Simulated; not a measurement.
Timings for Sn7NO16: PBE, HSE06 and more

The system is a supercell of composition Sn7NO16. A run at the HSE06 level (24 atoms, 1×1×1 shifted k mesh) finished in 22 s, on 8 threads of an Intel Xeon 6975P-C (Granite Rapids), building on an earlier run.

Cell: 24 atoms, edges of 6.827, 6.827 and 6.476 Å, angles of 90°, 12.58 Å³ per atom. Single points with forces, run with an electronic-structure code. Settings: a 1×1×1 shifted k mesh; spin-polarised; total moment held. Each run used 8 threads of an Intel Xeon 6975P-C (Granite Rapids).

Method  Basis                         Gap (eV)  Largest force (eV/Å)  Net moment (μB)  Wall time  Notes
PBE     PAW (an earlier set), 550 eV  1.03      0.036                 1.00             3.0 s
r²SCAN  PAW (an earlier set), 500 eV  1.73      0.470                 1.00             3.5 s
HSE06   PAW (an earlier set), 420 eV  2.97      0.870                 1.00             22 s       started from an earlier run; also populations, field gradients and analysis of states

No ratio to PBE is drawn for r²SCAN or HSE06, since the runs differ in settings.

The HSE06 run was launched with:
    dft run input.yaml --threads 8 --pin off --max-ram 18841MiB --backend cpu --events-out ev --progress --plain --runs-dir out

Each time is the wall time of a single run on a shared host, where other jobs can slow it. The times of the program are those of a development build of December 2026. With spin, its times can include a search for a lower state. Gaps lie between the cell's highest filled and lowest empty level on the k mesh. The 1×1×1 mesh is coarse, and a denser one would cost more. Results belong to these settings; their convergence is not shown here.
